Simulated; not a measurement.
# How long does r²SCAN take for CH4Si2?

CH4Si2 (SMILES [CH]=[Si-][SiH3]) has 7 atoms, and is taken here with a charge of −1 and with spin multiplicity 2. A run at the r²SCAN-D4/def2-SVPD level (100 basis functions) needed 3.3 s, on 2 threads of an Arm Neoverse V2.

Neighbour distances: Si–Si 2.23 Å, Si–C 1.73 Å, Si–H 1.51 Å, C–H 1.10 Å. Single points, computed with an electronic-structure code. Settings: unrestricted. Hardware for each run: 2 threads of an Arm Neoverse V2.

| Method | Basis | Energy (hartree) | Wall time | Notes |
| --- | --- | --- | --- | --- |
| r²SCAN-D4 | def2-SVPD (100 functions) | −619.10884 | 3.3 s | no search from other starts |
| HF | STO-3G (27 functions) | −610.60488 | 0.18 s |  |

No cost ratio is given, since the runs differ in settings. ⟨S²⟩ of the unrestricted determinant reaches 1.39, against 0.75 for a pure spin state.

The r²SCAN-D4/def2-SVPD run was launched with `dft run input.yaml --threads 2 --pin off --max-ram 4350MiB --events-out events.jsonl --progress --plain --runs-dir runs`.

Each time is the wall time of a single run on a shared host, where other jobs can slow it. The times of the program are those of a development build of December 2026. Unless noted, its times include a search for a lower state from other starts. The results hold for the settings shown, and need not be converged.
